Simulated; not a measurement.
# What r²SCAN and CCSD(T) cost for C6H6SSe

C6H6SSe (SMILES Cc1c[se]ccc1=S) has 14 atoms, and is taken here as neutral and with spin multiplicity 1. A run at the CCSD(T)/def2-SVP level (164 basis functions) finished in 59 s, on 4 threads of an Arm Neoverse V2. Every run below took under a minute.

Neighbour distances: C–Se 1.86 Å, C–S 1.67 Å, C–C 1.36 to 1.50 Å, C–H 1.09 to 1.10 Å. Single points, run with an electronic-structure code. Each one ran with 4 threads of an Arm Neoverse V2.

| Method | Basis | Energy (hartree) | Correlation energy (hartree) | Wall time | Notes |
| --- | --- | --- | --- | --- | --- |
| MP2 | def2-TZVPP (360 functions) | −3029.53028 | −1.40956 | 15 s | 20 frozen orbitals |
| CCSD(T) | def2-SVP (164 functions) | −3028.69075 | −1.25893 | 59 s | 20 frozen orbitals |

No cost ratio is given, since the runs differ in settings.

Another geometry was used too. Neighbour distances: C–Se 1.86 Å, C–S 1.66 Å, C–C 1.35 to 1.50 Å, C–H 1.08 to 1.09 Å. Single point, run with an electronic-structure code. Settings: def2-SVP (164 functions); no search from other starts. r²SCAN-D4 took 2.3 s on 4 threads of an Arm Neoverse V2. Result: energy −3031.21594 hartree.

The CCSD(T)/def2-SVP run was launched with `dft run input.yaml --threads 4 --pin off --max-ram 7830MiB --events-out events.jsonl --progress --plain --runs-dir runs`.

Times are wall-clock times, each measured once on a host shared with other jobs, which makes it rough. The program was a development build of December 2026, and later builds may differ in speed. Unless noted, its times include a search for a lower state from other starts. The results hold for the settings shown, and need not be converged.
